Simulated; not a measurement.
C3H5NO: results and run times by method

C3H5NO (SMILES NC1CC1=O) has 10 atoms, and is taken here as neutral and with spin multiplicity 1. A run at the CCSD(T)/def2-TZVPP level (225 basis functions) needed 2.8 min, on 2 threads of an Arm Neoverse V1. Every run below took under five minutes.

Neighbour distances include: C–O 1.19 Å, C–N 1.44 Å, C–C 1.47 to 1.55 Å, N–H 1.01 Å. Single points, run with an electronic-structure code. Each one ran with 2 threads of an Arm Neoverse V1.

Method      Basis                       Energy (hartree)  Correlation energy (hartree)  HOMO–LUMO gap (eV)  Dipole (D)  Wall time  Notes
BLYP-D4     def2-TZVPP (225 functions)  −247.26576        –                             2.84                –           2.9 s
revPBE-D4   def2-TZVPP (225 functions)  −247.28511        –                             2.81                –           2.9 s
B97M-V      def2-TZVPP (225 functions)  −247.30143        –                             3.51                –           12 s
r²SCAN-D4   def2-TZVPP (225 functions)  −247.19349        –                             3.25                1.85        6.0 s      also forces
HSE06-D4    def2-TZVPP (225 functions)  −247.03891        –                             4.52                –           3.6 s
PBE0-D4     def2-TZVPP (225 functions)  −247.05219        –                             5.31                –           3.4 s
r²SCANh-D4  def2-TZVPP (225 functions)  −247.17929        –                             4.19                –           6.0 s
B2PLYP      def2-TZVPP (225 functions)  −247.13102        –                             –                   –           7.5 s      5 frozen orbitals
MP2         def2-QZVPP (435 functions)  −246.84498        −0.98693                      –                   –           30 s       5 frozen orbitals
RPA@PBE     def2-TZVPP (225 functions)  −247.24947        −1.45634                      –                   –           7.0 s      5 frozen orbitals
CCSD(T)     def2-TZVPP (225 functions)  −246.83460        −0.98775                      –                   –           2.8 min    5 frozen orbitals

At the same numerical settings on the same kind of machine, B2PLYP/def2-TZVPP took about 2.6 times as long as BLYP-D4/def2-TZVPP, RPA@PBE/def2-TZVPP about 2.5 times and CCSD(T)/def2-TZVPP about 59 times. No ratio to BLYP-D4/def2-TZVPP is drawn for r²SCAN-D4/def2-TZVPP or MP2/def2-QZVPP, since the runs differ in settings.

The CCSD(T)/def2-TZVPP run was launched with:
    dft run in.yaml --threads 2 --pin off --events-out ev --progress --plain --max-ram 4352MiB

Times are wall-clock times, each measured once on a host shared with other jobs, which makes it rough. The program was a development build of December 2026, and later builds may differ in speed. Unless noted, its times include a search for a lower state from other starts. Results belong to these settings; their convergence is not shown here.
